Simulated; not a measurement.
# Timings for C6H18GaN3: PBE, CCSD(T) and more

C6H18GaN3 has 28 atoms, and is taken here as neutral and with spin multiplicity 1. A run at the CCSD(T)/def2-TZVPP level finished in 1.7 min, on one NVIDIA H100 GPU and 4 threads of an AMD EPYC 7R13 (Zen 3). Every run below took under five minutes.

Neighbour distances: Ga–N 1.83 Å, C–N 1.44 Å, C–H 1.10 to 1.11 Å. Single points, computed with an electronic-structure code. Settings: def2-TZVPP. Each one ran with one NVIDIA H100 GPU and 4 threads of an AMD EPYC 7R13 (Zen 3).

| Method | Energy (hartree) | Wall time | Notes |
| --- | --- | --- | --- |
| LDA | −2322.11929 | 2.8 s | also forces |
| PBE-D4 | −2327.93941 | 3.0 s | also forces |
| B97M-V | −2328.35301 | 4.4 s | also forces |
| r²SCAN-D4 | −2328.50033 | 2.8 s | also forces |
| B3LYP-D4 | −2328.85405 | 3.8 s | also forces |
| PBE0-D4 | −2328.02848 | 2.9 s | also forces |
| ωB97M-V | −2328.43724 | 6.4 s | also forces |
| PBE-QIDH | −2327.54121 | 4.8 s |  |
| MP2 | −2326.11305 | 2.9 s |  |
| CCSD(T) | −2326.25716 | 1.7 min |  |

No ratio to PBE-D4 is drawn for the higher levels, because of different settings or a GPU on a shared host.

Times are wall-clock times, each measured once on a shared host, where other jobs can slow it. Other jobs may have used the GPU too. The program was a development build of December 2026, and later builds may differ in speed. Unless noted, its times include a search for a lower state from other starts. Results belong to these settings; their convergence is not shown here.
